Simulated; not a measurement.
# How long does CCSD(T) take for CH2OS2?

CH2OS2 has 6 atoms, and is taken here with a charge of +1 and with spin multiplicity 2. A run at the CCSD(T)/def2-TZVPP level (174 basis functions) finished in 3.4 min, on 2 threads of an Arm Neoverse V1. Every run below took under five minutes.

Neighbour distances: C–S 1.63 to 1.73 Å, C–O 1.33 Å, S–H 1.35 Å, O–H 0.97 Å. Single points, computed with an electronic-structure code. Settings: unrestricted. Each one ran with 2 threads of an Arm Neoverse V1.

| Method | Basis | Energy (hartree) | Correlation energy (hartree) | Wall time | Notes |
| --- | --- | --- | --- | --- | --- |
| PBE-D4 | def2-TZVPP (174 functions) | −910.19591 | – | 14 s |  |
| r²SCAN-D4 | def2-TZVPP (174 functions) | −910.54190 | – | 27 s |  |
| B3LYP-D4 | def2-TZVPP (174 functions) | −910.68942 | – | 21 s |  |
| PBE0-D4 | def2-TZVPP (174 functions) | −910.25097 | – | 19 s |  |
| ωB97M-V | def2-TZVPP (174 functions) | −910.56865 | – | 54 s |  |
| B2PLYP | def2-TZVPP (174 functions) | −910.31414 | – | 24 s | 12 frozen orbitals |
| MP2 | def2-QZVPP (314 functions) | −909.49958 | −0.75280 | 2.7 min | 12 frozen orbitals |
| CCSD(T) | def2-TZVPP (174 functions) | −909.48814 | −0.76888 | 3.4 min | 12 frozen orbitals |

No ratio to PBE-D4/def2-TZVPP is drawn for the higher levels, because of different settings or searches for a lower state.

The CCSD(T)/def2-TZVPP run was launched with `dft run in.yaml --threads 2 --pin off --events-out ev --progress --plain --max-ram 4352MiB`.

Times are wall-clock times, each measured once on a shared host, where other jobs can slow it. The program was a development build of December 2026, and later builds may differ in speed. Unless noted, its times include a search for a lower state from other starts. The results hold for the settings shown, and need not be converged.
